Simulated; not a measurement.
# Timings for CoH10O5I: PBE, CCSD(T) and more

CoH10O5I has 17 atoms, and is taken here with a charge of +2 and with spin multiplicity 1. A run at the CCSD(T)/def2-TZVPP level (409 basis functions) took 2.4 min, on one NVIDIA H100 GPU and 2 threads of an AMD EPYC 7R13 (Zen 3), building on an earlier run. Every run below took under five minutes.

Neighbour distances: Co–I 2.52 Å, Co–O 1.92 to 2.03 Å, O–H 0.97 to 0.98 Å. Single points, computed with an electronic-structure code. Settings: no search from other starts.

| Method | Basis | Energy (hartree) | Correlation energy (hartree) | HOMO–LUMO gap (eV) | Wall time | Hardware | Notes |
| --- | --- | --- | --- | --- | --- | --- | --- |
| LDA | def2-TZVP (310 functions) | −2056.60919 | – | 0.57 | 3.7 s | 1 × NVIDIA H100 + 2 threads, AMD EPYC 7R13 (Zen 3) | core potential; started from an earlier run |
| PBE-D4 | def2-TZVP (310 functions) | −2061.66004 | – | 0.69 | 4.6 s | 1 × NVIDIA H100 + 2 threads, AMD EPYC 7R13 (Zen 3) | core potential; started from an earlier run |
| r²SCAN-D4 | def2-TZVP (310 functions) | −2062.22416 | – | 1.14 | 4.2 s | 1 × NVIDIA H100 + 2 threads, AMD EPYC 7R13 (Zen 3) | core potential; started from an earlier run |
| HF | STO-3G (80 functions) | −8591.79269 | – | 14.27 | 2.2 s | 2 threads, AMD EPYC 7R13 (Zen 3) |  |
| BHLYP-D4 | def2-TZVP (310 functions) | −2061.98120 | – | 5.20 | 2.4 s | 1 × NVIDIA H100 + 2 threads, AMD EPYC 7R13 (Zen 3) | core potential; started from an earlier run |
| PBE0-D4 | def2-TZVP (310 functions) | −2061.66199 | – | 3.11 | 6.5 s | 1 × NVIDIA H100 + 2 threads, AMD EPYC 7R13 (Zen 3) | core potential; started from an earlier run; also forces |
| B2PLYP | STO-3G (80 functions) | −8595.52786 | – | – | 13 s | 2 threads, AMD EPYC 7R13 (Zen 3) | 28 frozen orbitals |
| MP2 | def2-TZVP (310 functions) | −2060.10817 | −2.31377 | – | 14 s | 1 × NVIDIA H100 + 2 threads, AMD EPYC 7R13 (Zen 3) | 14 frozen orbitals; core potential; started from an earlier run |
| RPA@PBE | def2-TZVP (310 functions) | −2061.01409 | −3.41803 | – | 7.5 s | 1 × NVIDIA H100 + 2 threads, AMD EPYC 7R13 (Zen 3) | 14 frozen orbitals; core potential; started from an earlier run |
| CCSD(T) | def2-TZVPP (409 functions) | −2060.36057 | −2.54610 | – | 2.4 min | 1 × NVIDIA H100 + 2 threads, AMD EPYC 7R13 (Zen 3) | 14 frozen orbitals; core potential; started from an earlier run |

No ratio to PBE-D4/def2-TZVP is drawn for the higher levels, because of different hardware or settings or a start from an earlier run.

The CCSD(T)/def2-TZVPP run was launched with `dft run in.yaml --threads 2 --pin off --events-out ev --progress --plain --max-ram 32768MiB --backend cuda --devices 0, --max-vram 18GiB`.

Each time is the wall time of a single run on a shared host, where other jobs can slow it. Other jobs may have used the GPU too. The program was a development build of December 2026, and later builds may differ in speed. The results hold for the settings shown, and need not be converged.
